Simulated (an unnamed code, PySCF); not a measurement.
# C5H9BS at 4 levels of theory: results, times and hardware

C5H9BS (SMILES CCC#CBSC) has 16 atoms, and is taken here as neutral and with spin multiplicity 1. A run at the CCSD(T)/def2-SVP level (147 basis functions) took 26 s in the unnamed code, on 4 threads of an Arm Neoverse V2.

Neighbour distances include: C–S 1.83 Å, B–S 1.78 Å, C–C 1.23 to 1.53 Å, B–C 1.51 Å. Single points, run with the unnamed code. Each one ran with 4 threads of an Arm Neoverse V2.

| Method | Basis | Energy (hartree) | Correlation energy (hartree) | Wall time | Notes |
| --- | --- | --- | --- | --- | --- |
| MP2 | def2-TZVPP (354 functions) | −617.96633 | −1.09644 | 7.8 s | 11 frozen orbitals |
| CCSD(T) | def2-SVP (147 functions) | −617.49197 | −1.00001 | 26 s | 11 frozen orbitals |

No cost ratio is given, since the runs differ in settings.

Another geometry was used too. Neighbour distances include: C–S 1.83 Å, B–S 1.77 Å, C–C 1.21 to 1.53 Å, B–C 1.50 Å. NMR calculation, run with PySCF 2.14.0 (with in-house routines). Settings: pcSseg-1 (171 functions); density fitting; continuum solvent, chloroform; ωB97X-D. Result: mean C shielding 129.5 ppm, mean H shielding 29.24 ppm, HOMO–LUMO gap 9.29 eV.

Neighbour distances include: C–S 1.83 Å, B–S 1.77 Å, C–C 1.21 to 1.53 Å, B–C 1.50 Å. Single point, run with the unnamed code. Settings: def2-SVP (147 functions); no search from other starts. r²SCAN-D4 took 1.6 s on 4 threads of an Arm Neoverse V2. Result: energy −618.51244 hartree.

The CCSD(T)/def2-SVP run was launched with `dft run input.yaml --threads 4 --pin off --max-ram 7830MiB --events-out events.jsonl --progress --plain --runs-dir runs`.

Times are wall-clock times, each measured once on a shared host, where other jobs can slow it. The times of the unnamed code are those of a development build of December 2026. Unless noted, its times include a search for a lower state from other starts. The results hold for the settings shown, and need not be converged.
